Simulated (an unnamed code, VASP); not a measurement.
# How long does r²SCAN take for Hg2SnTe4?

The system is a crystal of composition Hg2SnTe4. A relaxation of cell and atoms at the r²SCAN+rVV10 level (7 atoms, 4×4×4 k mesh) finished in 1.9 h in VASP, with 1 MPI rank on an AMD EPYC (Zen 5).

Starting cell: 7 atoms, space group P-42m, edges of 6.287, 6.287 and 6.094 Å, angles of 90°, 34.41 Å³ per atom. Relaxation of cell and atoms, run with VASP 6.6.1. Settings: plane waves to 550 eV with PAW (Hg, Sn_d, Te); a 4×4×4 k mesh; no spin polarisation. r²SCAN+rVV10 took 1.9 h with 1 MPI rank on an AMD EPYC (Zen 5). Result: relaxed volume 35.31 Å³/atom, gap 0.37 eV.

The time of r²SCAN+rVV10 includes a first relaxation with PBE, which took 14 min.

Starting cell: 7 atoms, space group P-42m, edges of 6.309, 6.309 and 6.508 Å, angles of 90°, 37.00 Å³ per atom. Relaxation of cell and atoms, run with the unnamed code. Settings: plane waves to 420 eV with PAW; a 4×4×4 k mesh; no spin polarisation; PBEsol. Result: relaxed volume 34.41 Å³/atom, gap 0.02 eV.

Each step of the r²SCAN+rVV10 run was launched with `mpirun -np 1 vasp_std > vasp.out`.

Times are wall-clock times, each measured once on a host shared with other jobs, which makes it rough. Gaps are read on the k mesh, which can miss the band edges. The results hold for the settings shown, and need not be converged.
